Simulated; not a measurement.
# How long does PBE0 take for Ge4H6?

Ge4H6 has 10 atoms, and is taken here as neutral and with spin multiplicity 3, which need not be its ground state. A run at the PBE0-D4/def2-TZVP level (228 basis functions) took 11 s, on 4 threads of an Intel Xeon Platinum 8223CL. Every run below took under a minute.

Neighbour distances: Ge–Ge 2.46 Å, Ge–H 1.55 to 1.58 Å. Single points, run with an electronic-structure code. Settings: def2-TZVP (228 functions); unrestricted; no search from other starts. Each run used 4 threads of an Intel Xeon Platinum 8223CL.

| Method | Energy (hartree) | Wall time | Notes |
| --- | --- | --- | --- |
| PBE-D4 | −8310.30820 | 4.4 s | started from an earlier run |
| r²SCAN-D4 | −8311.53340 | 9.5 s | started from an earlier run |
| PBE0-D4 | −8310.52720 | 11 s |  |

No ratio to PBE-D4 is drawn for r²SCAN-D4 or PBE0-D4, because of different settings or a start from an earlier run.

The PBE0-D4 run was launched with `dft run in.yaml --threads 4 --pin off --events-out ev --progress --plain --max-ram 8704MiB`.

Times are wall-clock times, each measured once on a host shared with other jobs, which makes it rough. The times of the program are those of a development build of December 2026. The results hold for the settings shown, and need not be converged.
